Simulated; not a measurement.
# Hg2CdTe3: results and run times by method

The system is a crystal of composition Hg2CdTe3. A relaxation of cell and atoms at the r²SCAN level (6 atoms, 8×8×8 k mesh) needed 8.3 min, on 2 threads of an Arm Neoverse V2. Every run below took under ten minutes.

Starting cell: 6 atoms, space group Imm2, edges of 4.645, 6.569 and 8.045 Å, angles of 114.1°, 106.8° and 90°, 35.43 Å³ per atom. Relaxation of cell and atoms, computed with an electronic-structure code. Further output: populations. Settings: plane waves to 500 eV with PAW; an 8×8×8 k mesh; no spin polarisation. r²SCAN took 8.3 min on 2 threads of an Arm Neoverse V2. Result: relaxed volume 35.42 Å³/atom, no gap.

Starting cell: 6 atoms, space group I-4m2, edges of 4.695, 4.695 and 10.498 Å, angles of 102.9°, 102.9° and 90°, 36.59 Å³ per atom. Relaxation of cell and atoms, run with an electronic-structure code. Further output: populations. Settings: plane waves to 420 eV with PAW; an 8×8×8 k mesh; no spin polarisation. PBE took 2.1 min on 2 threads of an Intel Xeon Platinum 8488C (Sapphire Rapids). Result: relaxed volume 36.60 Å³/atom, no gap.

The r²SCAN run was launched with `dft run input.yaml --threads 2 --pin off --max-ram 5120MiB --backend cpu --events-out ev --progress --plain --runs-dir out`.

Each time is the wall time of a single run on a shared host, where other jobs can slow it. The program was a development build of December 2026, and later builds may differ in speed. Results belong to these settings; their convergence is not shown here.
